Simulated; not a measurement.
# How long does CCSD(T) take for CH3BOS2?

CH3BOS2 has 8 atoms, and is taken here as neutral and with spin multiplicity 1. A run at the CCSD(T)/def2-TZVPP level (219 basis functions) finished in 78 s, on 2 threads of an Intel Xeon Platinum 8488C (Sapphire Rapids).

Neighbour distances include: S–S 2.09 Å, C–S 2.18 Å, B–S 1.88 to 1.92 Å, C–O 1.32 Å. Single points, computed with an electronic-structure code. Each one ran with 2 threads of an Intel Xeon Platinum 8488C (Sapphire Rapids).

| Method | Basis | Energy (hartree) | Correlation energy (hartree) | HOMO–LUMO gap (eV) | Dipole (D) | Wall time | Notes |
| --- | --- | --- | --- | --- | --- | --- | --- |
| LDA | def2-TZVPP (219 functions) | −932.55276 | – | 2.96 | – | 1.9 s |  |
| revPBE-D4 | def2-TZVPP (219 functions) | −936.29830 | – | 3.04 | – | 2.4 s |  |
| B97M-V | def2-TZVPP (219 functions) | −936.23950 | – | 3.53 | – | 8.0 s |  |
| r²SCAN-D4 | def2-TZVPP (219 functions) | −936.32692 | – | 3.38 | 1.42 | 5.0 s | also forces |
| HSE06-D4 | def2-TZVPP (219 functions) | −936.00071 | – | 4.34 | – | 4.5 s |  |
| PBE0-D4 | def2-TZVPP (219 functions) | −936.02275 | – | 5.11 | – | 3.5 s |  |
| ωB97X-V | def2-TZVPP (219 functions) | −936.28213 | – | 9.57 | – | 8.5 s |  |
| B2PLYP | def2-TZVPP (219 functions) | −936.08611 | – | – | – | 7.0 s | 13 frozen orbitals |
| MP2 | def2-QZVPP (401 functions) | −935.23706 | −0.92872 | – | – | 24 s | 13 frozen orbitals |
| RPA@PBE | def2-TZVPP (219 functions) | −935.60366 | −1.38786 | – | – | 6.5 s | 13 frozen orbitals |
| CCSD(T) | def2-TZVPP (219 functions) | −935.21962 | −0.93953 | – | – | 78 s | 13 frozen orbitals |

At the same numerical settings on the same kind of machine, B2PLYP/def2-TZVPP took about 3.7 times as long as LDA/def2-TZVPP, RPA@PBE/def2-TZVPP about 3.4 times and CCSD(T)/def2-TZVPP about 41 times. No ratio to LDA/def2-TZVPP is drawn for r²SCAN-D4/def2-TZVPP or MP2/def2-QZVPP, since the runs differ in settings.

The CCSD(T)/def2-TZVPP run was launched with `dft run in.yaml --threads 2 --pin off --events-out ev --progress --plain --max-ram 4352MiB`.

Times are wall-clock times, each measured once on a host shared with other jobs, which makes it rough. The program was a development build of December 2026, and later builds may differ in speed. Unless noted, its times include a search for a lower state from other starts. The results hold for the settings shown, and need not be converged.
